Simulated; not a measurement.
# What HF and r²SCAN cost for C4H8O2SSi

C4H8O2SSi (SMILES CSC(=CC=O)O[SiH3]) has 16 atoms, and is taken here as neutral and with spin multiplicity 1. A run at the r²SCAN-D4/def2-SVP level (160 basis functions) took 3.0 s, on 4 threads of an Arm Neoverse V1. Every run below took under ten seconds.

Neighbour distances include: C–S 1.76 to 1.81 Å, Si–O 1.69 Å, C–O 1.23 to 1.28 Å, C–C 1.37 to 1.41 Å. Single points, computed with an electronic-structure code. Each one ran with 4 threads of an Arm Neoverse V1.

| Method | Basis | Energy (hartree) | Wall time | Notes |
| --- | --- | --- | --- | --- |
| r²SCAN-D4 | def2-SVP (160 functions) | −994.70903 | 3.0 s | no search from other starts |
| HF | STO-3G (56 functions) | −980.70154 | 0.28 s |  |

No cost ratio is given, since the runs differ in settings.

The r²SCAN-D4/def2-SVP run was launched with `dft run input.yaml --threads 4 --pin off --max-ram 7830MiB --events-out events.jsonl --progress --plain --runs-dir runs`.

Times are wall-clock times, each measured once on a shared host, where other jobs can slow it. The program was a development build of December 2026, and later builds may differ in speed. Unless noted, its times include a search for a lower state from other starts. Results belong to these settings; their convergence is not shown here.
